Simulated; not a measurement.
# CHBSi at 11 levels of theory: results, times and hardware

CHBSi has 4 atoms, and is taken here with a charge of +1 and with spin multiplicity 4, which need not be its ground state. A run at the B2PLYP/def2-QZVPP level (214 basis functions) took 42 s, on 1 thread of an Arm Neoverse V2.

Neighbour distances: Si–C 1.80 Å, B–Si 1.83 Å, B–H 1.18 Å. Single points, run with an electronic-structure code. Settings: unrestricted.

| Method | Basis | Energy (hartree) | Correlation energy (hartree) | Wall time | Hardware | Notes |
| --- | --- | --- | --- | --- | --- | --- |
| BLYP | def2-QZVPP (214 functions) | −352.43248 | – | 34 s | 1 thread, Arm Neoverse V2 |  |
| PBE | def2-QZVPP (214 functions) | −352.20254 | – | 46 s | 1 thread, Arm Neoverse V2 |  |
| B97M-V | def2-QZVPP (214 functions) | −352.38235 | – | 2.0 min | 1 thread, Arm Neoverse V2 |  |
| r²SCAN | def2-QZVPP (214 functions) | −352.37986 | – | 90 s | 1 thread, Arm Neoverse V2 |  |
| HF | def2-QZVPP (214 functions) | −351.55713 | – | 40 s | 1 thread, Arm Neoverse V2 |  |
| B3LYP | def2-QZVPP (214 functions) | −352.46311 | – | 21 s | 1 thread, Arm Neoverse V2 |  |
| PBE0 | def2-QZVPP (214 functions) | −352.22912 | – | 18 s | 1 thread, Arm Neoverse V2 |  |
| ωB97M-V | def2-QZVPP (214 functions) | −352.38771 | – | 49 s | 1 thread, Arm Neoverse V2 |  |
| B2PLYP | def2-QZVPP (214 functions) | −352.25663 | – | 42 s | 1 thread, Arm Neoverse V2 | 7 frozen orbitals |
| RPA@PBE | cc-pVDZ (51 functions) | −351.88936 | −0.42635 | 25 s | 1 thread, Arm Neoverse N1 | 7 frozen orbitals |
| CCSD(T) | cc-pVDZ (51 functions) | −351.74882 | −0.22718 | 41 s | 1 thread, Arm Neoverse N1 | 7 frozen orbitals; also forces |

No ratio to PBE/def2-QZVPP is drawn for the higher levels, because of different hardware or settings or searches for a lower state. ⟨S²⟩ of the unrestricted determinant reaches 4.60, against 3.75 for a pure spin state. The T1 diagnostic reaches 0.053, so coupled cluster is less dependable here than usual.

The B2PLYP/def2-QZVPP run was launched with `dft run in.yaml --threads 1 --pin off --events-out ev --progress --plain --max-ram 2393MiB`.

Times are wall-clock times, each measured once on a shared host, where other jobs can slow it. The times of the program are those of a development build of December 2026. Unless noted, its times include a search for a lower state from other starts. The results hold for the settings shown, and need not be converged.
